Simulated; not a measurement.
# How long does CCSD(T) take for Sn2H4F2?

Sn2H4F2 (SMILES [F][SnH2][SnH2][F]) has 8 atoms, and is taken here as neutral and with spin multiplicity 1. A run at the CCSD(T)/def2-SVP level (100 basis functions) finished in 11 s, on 2 threads of an Intel Xeon Platinum 8488C (Sapphire Rapids). Every run below took under a minute.

Neighbour distances: Sn–Sn 2.80 Å, Sn–F 1.96 Å, Sn–H 1.72 Å. Single points, run with an electronic-structure code. Settings: core potential. Hardware for each run: 2 threads of an Intel Xeon Platinum 8488C (Sapphire Rapids).
- PBE0 (def2-TZVPD, 228 functions; also forces): 6.9 s; energy −630.65041 hartree, HOMO–LUMO gap 6.36 eV
- MP2 (def2-TZVPP, 218 functions; 10 frozen orbitals): 4.8 s; energy −629.20518 hartree, correlation energy −1.15737 hartree
- CCSD(T) (def2-SVP, 100 functions; 10 frozen orbitals): 11 s; energy −628.41304 hartree, correlation energy −0.64737 hartree

No ratio to PBE0/def2-TZVPD is drawn for MP2/def2-TZVPP or CCSD(T)/def2-SVP, since the runs differ in settings.

Another geometry was used too. Neighbour distances: Sn–Sn 2.79 Å, Sn–F 1.96 Å, Sn–H 1.74 Å. Single point, computed with an electronic-structure code. Settings: def2-SVP (100 functions); no search from other starts; core potential. r²SCAN-D4 took 1.4 s on 2 threads of an Intel Xeon Platinum 8488C (Sapphire Rapids). Result: energy −630.62354 hartree.

The CCSD(T)/def2-SVP run was launched with `dft run input.yaml --threads 2 --pin off --max-ram 4350MiB --events-out events.jsonl --progress --plain --runs-dir runs`.

Times are wall-clock times, each measured once on a host shared with other jobs, which makes it rough. The program was a development build of December 2026, and later builds may differ in speed. Unless noted, its times include a search for a lower state from other starts. Results belong to these settings; their convergence is not shown here.
